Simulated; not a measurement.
What LDA and CCSD(T) cost for C2H9NOSi

C2H9NOSi (SMILES CC(N)O[SiH3]) has 14 atoms, and is taken here as neutral and with spin multiplicity 1. A run at the CCSD(T)/def2-TZVPP level (292 basis functions) finished in 1.8 min, on 4 threads of an AMD EPYC 9R45 (Zen 5). Every run below took under five minutes.

Neighbour distances include: Si–O 1.64 Å, C–O 1.44 Å, C–N 1.42 Å, C–C 1.51 Å. Single points, computed with an electronic-structure code. Each one ran with 4 threads of an AMD EPYC 9R45 (Zen 5).

Method     Basis                       Energy (hartree)  Correlation energy (hartree)  HOMO–LUMO gap (eV)  Dipole (D)  Wall time  Notes
LDA        def2-TZVPP (292 functions)  −498.29949        –                             5.43                –           0.90 s
revPBE-D4  def2-TZVPP (292 functions)  −501.12249        –                             5.62                –           1.2 s
B97M-V     def2-TZVPP (292 functions)  −501.12036        –                             6.22                –           4.2 s
r²SCAN-D4  def2-TZVPP (292 functions)  −501.08155        –                             6.34                0.24        2.5 s      also forces
BHLYP-D4   def2-TZVPP (292 functions)  −501.11760        –                             10.18               –           1.9 s
HSE06-D4   def2-TZVPP (292 functions)  −500.84639        –                             7.14                –           1.8 s
PBE0-D4    def2-TZVPP (292 functions)  −500.86519        –                             7.92                –           1.9 s
PBE-QIDH   def2-TZVPP (292 functions)  −500.74762        –                             –                   –           3.2 s      9 frozen orbitals
MP2        def2-QZVPP (568 functions)  −500.37030        −0.99447                      –                   –           14 s       9 frozen orbitals
RPA@PBE    def2-TZVPP (292 functions)  −500.84149        −1.54702                      –                   –           3.0 s      9 frozen orbitals
CCSD(T)    def2-TZVPP (292 functions)  −500.37033        −1.01412                      –                   –           1.8 min    9 frozen orbitals

On like hardware and at like settings, PBE-QIDH/def2-TZVPP took about 2.7 times as long as revPBE-D4/def2-TZVPP, RPA@PBE/def2-TZVPP about 2.5 times and CCSD(T)/def2-TZVPP about 88 times. No ratio to revPBE-D4/def2-TZVPP is drawn for r²SCAN-D4/def2-TZVPP or MP2/def2-QZVPP, since the runs differ in settings.

The CCSD(T)/def2-TZVPP run was launched with:
    dft run in.yaml --threads 4 --pin off --events-out ev --progress --plain --max-ram 10444MiB

Each time is the wall time of a single run on a host shared with other jobs, which makes it rough. The times of the program are those of a development build of December 2026. Unless noted, its times include a search for a lower state from other starts. The results hold for the settings shown, and need not be converged.
